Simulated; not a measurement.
The cost of calculations on CHCl2F3OSi

CHCl2F3OSi (SMILES FC(F)(F)O[SiH](Cl)Cl) has 9 atoms, and is taken here as neutral and with spin multiplicity 1. A run at the CCSD(T)/def2-TZVPP level (295 basis functions) took 10 s, on one NVIDIA H100 GPU and 2 threads of an AMD EPYC 7R13 (Zen 3).

Neighbour distances include: Si–Cl 2.02 Å, Si–O 1.65 Å, C–F 1.32 to 1.34 Å, C–O 1.34 Å. Single points, computed with an electronic-structure code. Each run used one NVIDIA H100 GPU and 2 threads of an AMD EPYC 7R13 (Zen 3).

Method     Basis                       Energy (hartree)  Correlation energy (hartree)  HOMO–LUMO gap (eV)  Dipole (D)  Wall time  Notes
PBE-D4     def2-TZVPP (295 functions)  −1622.82841       –                             7.46                1.23        3.2 s      also forces
r²SCAN-D4  def2-TZVPP (295 functions)  −1623.49302       –                             8.24                1.26        3.5 s      also forces
B3LYP-D4   def2-TZVPP (295 functions)  −1623.80361       –                             9.35                1.33        3.9 s      also forces
PBE0-D4    def2-TZVPP (295 functions)  −1622.92893       –                             9.87                –           3.2 s
ωB97X-V    def2-TZVPP (295 functions)  −1623.43296       –                             14.50               –           5.5 s
B2PLYP     def2-TZVPP (295 functions)  −1623.13493       –                             –                   –           3.3 s      20 frozen orbitals
MP2        def2-QZVPP (525 functions)  −1621.78111       −1.76404                      –                   –           3.6 s      20 frozen orbitals
CCSD(T)    def2-TZVPP (295 functions)  −1621.67522       −1.71084                      –                   –           10 s       20 frozen orbitals

No ratio to PBE-D4/def2-TZVPP is drawn for the higher levels, because of different settings or a GPU on a shared host.

The CCSD(T)/def2-TZVPP run was launched with:
    dft run in.yaml --threads 2 --pin off --events-out ev --progress --plain --max-ram 22528MiB --backend cuda --devices 0, --max-vram 18GiB

Each time is the wall time of a single run on a host shared with other jobs, which makes it rough. Other jobs may have used the GPU too. The times of the program are those of a development build of December 2026. Unless noted, its times include a search for a lower state from other starts. Results belong to these settings; their convergence is not shown here.
